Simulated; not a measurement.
# What PBE and CCSD(T) cost for C2H3MgS

C2H3MgS has 7 atoms, and is taken here with a charge of +1 and with spin multiplicity 1. A run at the CCSD(T)/def2-TZVPP level (178 basis functions) finished in 81 s, on 2 threads of an Arm Neoverse V1.

Neighbour distances: C–S 1.58 to 1.83 Å, Mg–C 2.06 Å, C–H 1.09 Å. Single points, run with an electronic-structure code. Settings: def2-TZVPP (178 functions). Each one ran with 2 threads of an Arm Neoverse V1.
- PBE-D4: 2.9 s; energy −675.58306 hartree
- r²SCAN-D4: 6.5 s; energy −675.86796 hartree
- B3LYP-D4: 3.3 s; energy −676.01866 hartree
- PBE0-D4: 3.5 s; energy −675.62861 hartree, HOMO–LUMO gap 2.46 eV
- ωB97M-V: 12 s; energy −675.89262 hartree
- CCSD(T) (8 frozen orbitals): 81 s; energy −675.06336 hartree, correlation energy −0.75666 hartree

With matching settings and hardware, r²SCAN-D4 took about 2.2 times as long as PBE-D4, ωB97M-V about 4.0 times and CCSD(T) about 28 times.

The CCSD(T) run was launched with `dft run in.yaml --threads 2 --pin off --events-out ev --progress --plain --max-ram 4352MiB`.

Each time is the wall time of a single run on a host shared with other jobs, which makes it rough. The times of the program are those of a development build of December 2026. Unless noted, its times include a search for a lower state from other starts. Results belong to these settings; their convergence is not shown here.
